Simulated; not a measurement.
How long does r²SCAN take for GaBPH2F?

GaBPH2F (SMILES [F][Ga+][BH-]=P) has 6 atoms, and is taken here as neutral and with spin multiplicity 3, which need not be its ground state. A run at the r²SCAN-D4/def2-SVP level (88 basis functions) needed 1.5 s, on 2 threads of an Intel Xeon 6975P-C (Granite Rapids). Every run below took under ten seconds.

Neighbour distances include: Ga–F 1.80 Å, Ga–B 2.29 Å, B–P 1.83 Å, P–H 1.41 Å. Single points, run with an electronic-structure code. Settings: unrestricted. Each one ran with 2 threads of an Intel Xeon 6975P-C (Granite Rapids).

Method     Basis                    Energy (hartree)  Wall time  Notes
r²SCAN-D4  def2-SVP (88 functions)  −2391.51044       1.5 s      no search from other starts
HF         STO-3G (39 functions)    −2361.37391       2.2 s

No cost ratio is given, since the runs differ in settings. ⟨S²⟩ of the unrestricted determinant reaches 2.43, against 2.00 for a pure spin state.

The r²SCAN-D4/def2-SVP run was launched with:
    dft run input.yaml --threads 2 --pin off --max-ram 4350MiB --events-out events.jsonl --progress --plain --runs-dir runs

Each time is the wall time of a single run on a shared host, where other jobs can slow it. The times of the program are those of a development build of December 2026. Unless noted, its times include a search for a lower state from other starts. Results belong to these settings; their convergence is not shown here.
